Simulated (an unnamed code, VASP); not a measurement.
# What PBE and r²SCAN cost for BeLaAsO

The system is a crystal of composition BeLaAsO. A relaxation of cell and atoms at the r²SCAN level (8 atoms, 5×5×2 k mesh) needed 25 min in VASP, with 1 MPI rank on an AMD EPYC 9R45 (Zen 5).

Starting cell: 8 atoms, space group P4/nmm, edges of 3.939, 3.939 and 8.759 Å, angles of 90°, 16.99 Å³ per atom. Relaxation of cell and atoms, computed with VASP 6.6.1. Settings: plane waves to 600 eV with PAW (As, Be, La, O); a 5×5×2 k mesh; no spin polarisation. r²SCAN took 25 min with 1 MPI rank on an AMD EPYC 9R45 (Zen 5). Result: relaxed volume 17.46 Å³/atom, gap 1.35 eV.

The time of r²SCAN includes a first step with PBE, which took 30 s.

Another cell: 8 atoms, space group P4/nmm, edges of 3.989, 3.989 and 8.871 Å, angles of 90°, 17.64 Å³ per atom. Single point with forces and stress, computed with the unnamed code. Settings: plane waves to 420 eV with PAW; a 5×5×2 k mesh; no spin polarisation. PBE result: gap 1.15 eV, pressure 0.5 GPa, largest force 1.231 eV/Å.

The forces show that the atoms are well away from equilibrium.

Each step of the r²SCAN run was launched with `mpirun -np 1 vasp_std > vasp.out`.

Each time is the wall time of a single run on a shared host, where other jobs can slow it. The unnamed code was a development build of December 2026. Gaps are read on the k mesh, which can miss the band edges. The results hold for the settings shown, and need not be converged.
